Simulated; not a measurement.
# GeH4Se4: results and run times by method

GeH4Se4 (SMILES [SeH][Ge]([SeH])([SeH])[SeH]) has 9 atoms, and is taken here as neutral and with spin multiplicity 1. A run at the CCSD(T)/def2-TZVPP level (296 basis functions) took 18 s, on one NVIDIA H100 GPU and 2 threads of an AMD EPYC 7R13 (Zen 3). Every run below took under a minute.

Neighbour distances: Ge–Se 2.35 to 2.36 Å, Se–H 1.47 Å. Single points, run with an electronic-structure code. Each run used one NVIDIA H100 GPU and 2 threads of an AMD EPYC 7R13 (Zen 3).

| Method | Basis | Energy (hartree) | Correlation energy (hartree) | HOMO–LUMO gap (eV) | Dipole (D) | Wall time | Notes |
| --- | --- | --- | --- | --- | --- | --- | --- |
| LDA | def2-TZVPP (296 functions) | −11668.89671 | – | 3.17 | – | 8.0 s |  |
| revPBE-D4 | def2-TZVPP (296 functions) | −11684.82316 | – | 3.32 | – | 9.5 s |  |
| B97M-V | def2-TZVPP (296 functions) | −11683.60561 | – | 3.92 | – | 8.5 s |  |
| r²SCAN-D4 | def2-TZVPP (296 functions) | −11685.70324 | – | 3.71 | 1.43 | 7.0 s | also forces |
| BHLYP-D4 | def2-TZVPP (296 functions) | −11685.69465 | – | 7.04 | – | 5.5 s |  |
| HSE06-D4 | def2-TZVPP (296 functions) | −11684.38020 | – | 4.45 | – | 6.5 s |  |
| PBE0-D4 | def2-TZVPP (296 functions) | −11684.36753 | – | 5.20 | – | 7.0 s |  |
| B2PLYP | def2-TZVPP (296 functions) | −11683.86245 | – | – | – | 8.0 s | 45 frozen orbitals |
| MP2 | def2-QZVPP (565 functions) | −11680.25151 | −2.82662 | – | – | 14 s | 45 frozen orbitals |
| RPA@PBE | def2-TZVPP (296 functions) | −11679.12697 | −2.03481 | – | – | 7.0 s | 45 frozen orbitals |
| CCSD(T) | def2-TZVPP (296 functions) | −11678.61700 | −1.42230 | – | – | 18 s | 45 frozen orbitals |

No ratio to LDA/def2-TZVPP is drawn for the higher levels, because of different settings or a GPU on a shared host.

The CCSD(T)/def2-TZVPP run was launched with `dft run in.yaml --threads 2 --pin off --events-out ev --progress --plain --max-ram 32768MiB --backend cuda --devices 0, --max-vram 18GiB`.

Each time is the wall time of a single run on a host shared with other jobs, which makes it rough. Other jobs may have used the GPU too. The times of the program are those of a development build of December 2026. Unless noted, its times include a search for a lower state from other starts. Results belong to these settings; their convergence is not shown here.
